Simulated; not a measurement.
C2H6F2Hf at 11 levels of theory: results, times and hardware

C2H6F2Hf (SMILES [CH3][Hf]([CH3])([F])[F]) has 11 atoms, and is taken here as neutral and with spin multiplicity 1. A run at the CCSD(T)/def2-TZVPP level (264 basis functions) needed 4.7 min, on 4 threads of an Arm Neoverse V2. Every run below took under five minutes.

Neighbour distances: Hf–F 1.91 Å, Hf–C 2.21 Å, C–H 1.10 Å. Single points, run with an electronic-structure code. Settings: core potential. Each run used 4 threads of an Arm Neoverse V2.

Method      Basis                       Energy (hartree)  Correlation energy (hartree)  HOMO–LUMO gap (eV)  Dipole (D)  Wall time  Notes
BLYP-D4     def2-TZVPP (264 functions)  −327.77039        –                             4.79                –           1.9 s
revPBE-D4   def2-TZVPP (264 functions)  −327.81127        –                             4.88                –           1.9 s
B97M-V      def2-TZVPP (264 functions)  −327.77638        –                             5.47                –           9.5 s
r²SCAN-D4   def2-TZVPP (264 functions)  −327.73153        –                             5.39                1.22        4.7 s      also forces
HSE06-D4    def2-TZVPP (264 functions)  −327.51986        –                             6.32                –           2.9 s
PBE0-D4     def2-TZVPP (264 functions)  −327.53479        –                             7.10                –           2.8 s
r²SCAN0-D4  def2-TZVPP (264 functions)  −327.65035        –                             7.47                –           4.8 s
B2PLYP      def2-TZVPP (264 functions)  −327.55123        –                             –                   –           5.5 s      4 frozen orbitals
MP2         def2-QZVPP (489 functions)  −327.21350        −1.30723                      –                   –           16 s       4 frozen orbitals
RPA@PBE     def2-TZVPP (264 functions)  −327.66483        −1.84825                      –                   –           7.0 s      4 frozen orbitals
CCSD(T)     def2-TZVPP (264 functions)  −327.14627        −1.25400                      –                   –           4.7 min    4 frozen orbitals

With matching settings and hardware, B2PLYP/def2-TZVPP took about 2.9 times as long as BLYP-D4/def2-TZVPP, RPA@PBE/def2-TZVPP about 3.7 times and CCSD(T)/def2-TZVPP about 150 times. No ratio to BLYP-D4/def2-TZVPP is drawn for r²SCAN-D4/def2-TZVPP or MP2/def2-QZVPP, since the runs differ in settings.

The CCSD(T)/def2-TZVPP run was launched with:
    dft run in.yaml --threads 4 --pin off --events-out ev --progress --plain --max-ram 10444MiB

Each time is the wall time of a single run on a host shared with other jobs, which makes it rough. The times of the program are those of a development build of December 2026. Unless noted, its times include a search for a lower state from other starts. Results belong to these settings; their convergence is not shown here.
